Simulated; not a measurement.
What LDA and CCSD(T) cost for SiTeF3

SiTeF3 (SMILES F[Si](F)(F)[Te]) has 5 atoms, and is taken here as neutral and with spin multiplicity 2. A run at the CCSD(T)/def2-TZVPP level (185 basis functions) took 91 s, on 4 threads of an AMD EPYC 9R45 (Zen 5). Every run below took under five minutes.

Neighbour distances: Si–Te 2.45 Å, Si–F 1.58 Å. Single points, run with an electronic-structure code. Settings: unrestricted; core potential. Hardware for each run: 4 threads of an AMD EPYC 9R45 (Zen 5).

Method      Basis                       Energy (hartree)  Correlation energy (hartree)  Dipole (D)  Wall time  Notes
LDA         def2-TZVPP (185 functions)  −853.97294        –                             –           2.1 s
BLYP-D4     def2-TZVPP (185 functions)  −857.34587        –                             –           3.6 s
B97M-V      def2-TZVPP (185 functions)  −857.21329        –                             –           14 s
r²SCAN-D4   def2-TZVPP (185 functions)  −857.37072        –                             1.66        10 s       also forces
HSE06-D4    def2-TZVPP (185 functions)  −856.99612        –                             –           6.5 s
PBE0-D4     def2-TZVPP (185 functions)  −857.01600        –                             –           4.2 s
r²SCAN0-D4  def2-TZVPP (185 functions)  −857.30083        –                             –           7.5 s
PBE-QIDH    def2-TZVPP (185 functions)  −856.73449        –                             –           5.5 s      12 frozen orbitals
MP2         def2-QZVPP (323 functions)  −856.19230        −1.52620                      –           14 s       12 frozen orbitals
RPA@PBE     def2-TZVPP (185 functions)  −856.39202        −1.82055                      –           5.5 s      12 frozen orbitals
CCSD(T)     def2-TZVPP (185 functions)  −855.94115        −1.30117                      –           91 s       12 frozen orbitals

No ratio to LDA/def2-TZVPP is drawn for the higher levels, because of different settings or searches for a lower state.

The CCSD(T)/def2-TZVPP run was launched with:
    dft run in.yaml --threads 4 --pin off --events-out ev --progress --plain --max-ram 10444MiB

Each time is the wall time of a single run on a shared host, where other jobs can slow it. The times of the program are those of a development build of December 2026. Unless noted, its times include a search for a lower state from other starts. Results belong to these settings; their convergence is not shown here.
